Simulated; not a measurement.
# The cost of calculations on C3H3F3OS

C3H3F3OS (SMILES O=CCSC(F)(F)F) has 11 atoms, and is taken here as neutral and with spin multiplicity 1. A run at the CCSD(T)/def2-SVP level (131 basis functions) finished in 29 s, on 4 threads of an Arm Neoverse V1.

Neighbour distances include: C–S 1.82 to 1.83 Å, C–F 1.33 to 1.34 Å, C–O 1.20 Å, C–C 1.52 Å. Single points, computed with an electronic-structure code. Hardware for each run: 4 threads of an Arm Neoverse V1.
- MP2 (def2-TZVPP, 301 functions; 12 frozen orbitals): 7.5 s; energy −887.89111 hartree, correlation energy −1.62426 hartree
- CCSD(T) (def2-SVP, 131 functions; 12 frozen orbitals): 29 s; energy −886.85907 hartree, correlation energy −1.33252 hartree

No cost ratio is given, since the runs differ in settings.

Another geometry was used too. Neighbour distances include: C–S 1.82 to 1.83 Å, C–F 1.32 to 1.33 Å, C–O 1.19 Å, C–C 1.51 Å. Single point, run with an electronic-structure code. Settings: def2-SVP (131 functions); no search from other starts. r²SCAN-D4 took 1.8 s on 4 threads of an Arm Neoverse V1. Result: energy −888.30252 hartree.

The CCSD(T)/def2-SVP run was launched with `dft run input.yaml --threads 4 --pin off --max-ram 7830MiB --events-out events.jsonl --progress --plain --runs-dir runs`.

Each time is the wall time of a single run on a host shared with other jobs, which makes it rough. The program was a development build of December 2026, and later builds may differ in speed. Unless noted, its times include a search for a lower state from other starts. The results hold for the settings shown, and need not be converged.
